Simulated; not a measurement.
# C7H14O2: results and run times by method

C7H14O2 (SMILES CCOC(=O)C(C)(C)C) has 23 atoms, and is taken here as neutral and with spin multiplicity 3, which need not be its ground state. A run at the B3LYP-D4/def2-TZVP level (363 basis functions) needed 84 s, on 4 threads of an AMD EPYC (Zen 3). Every run below took under five minutes.

Neighbour distances: C–O 1.21 to 1.44 Å, C–C 1.52 to 1.54 Å, C–H 1.09 Å. Single point with forces, computed with an electronic-structure code. Settings: def2-TZVP (363 functions); unrestricted. B3LYP-D4 took 84 s on 4 threads of an AMD EPYC (Zen 3). Result: energy −425.65682 hartree, dipole 0.85 D.

Another geometry was used too. Neighbour distances: C–O 1.20 to 1.43 Å, C–C 1.52 to 1.53 Å, C–H 1.09 Å. Single point, computed with an electronic-structure code. Settings: def2-SVP (196 functions); unrestricted; no search from other starts. r²SCAN-D4 took 7.5 s on 4 threads of an Arm Neoverse V1. Result: energy −424.89881 hartree.

The B3LYP-D4/def2-TZVP run was launched with `dft run input.yaml --threads 4 --pin off --max-ram 11264MiB --backend cpu --events-out ev --progress --plain --runs-dir out`.

Each time is the wall time of a single run on a shared host, where other jobs can slow it. The program was a development build of December 2026, and later builds may differ in speed. Unless noted, its times include a search for a lower state from other starts. Results belong to these settings; their convergence is not shown here.
